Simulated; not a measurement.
Timings for Cd2Se2: PBE, PBE0 and more

Cd2Se2 has 4 atoms, and is taken here as neutral and with spin multiplicity 1. A run at the PBE0-D4/def2-TZVP level (176 basis functions) finished in 3.7 s, on 4 threads of an Arm Neoverse V2. Every run below took under ten seconds.

Neighbour distances: Cd–Cd 2.83 Å, Cd–Se 2.84 Å, Se–Se 2.23 Å. Single points, computed with an electronic-structure code. Settings: def2-TZVP (176 functions); no search from other starts; core potential. Hardware for each run: 4 threads of an Arm Neoverse V2.

Method     Energy (hartree)  HOMO–LUMO gap (eV)  Wall time  Notes
PBE-D4     −5138.01450       0.15                1.9 s      started from an earlier run
r²SCAN-D4  −5138.80056       0.28                5.0 s      started from an earlier run
PBE0-D4    −5138.13113       1.64                3.7 s

No ratio to PBE-D4 is drawn for r²SCAN-D4 or PBE0-D4, because of different settings or a start from an earlier run.

The PBE0-D4 run was launched with:
    dft run in.yaml --threads 4 --pin off --events-out ev --progress --plain --max-ram 4787MiB

Times are wall-clock times, each measured once on a host shared with other jobs, which makes it rough. The times of the program are those of a development build of December 2026. The results hold for the settings shown, and need not be converged.
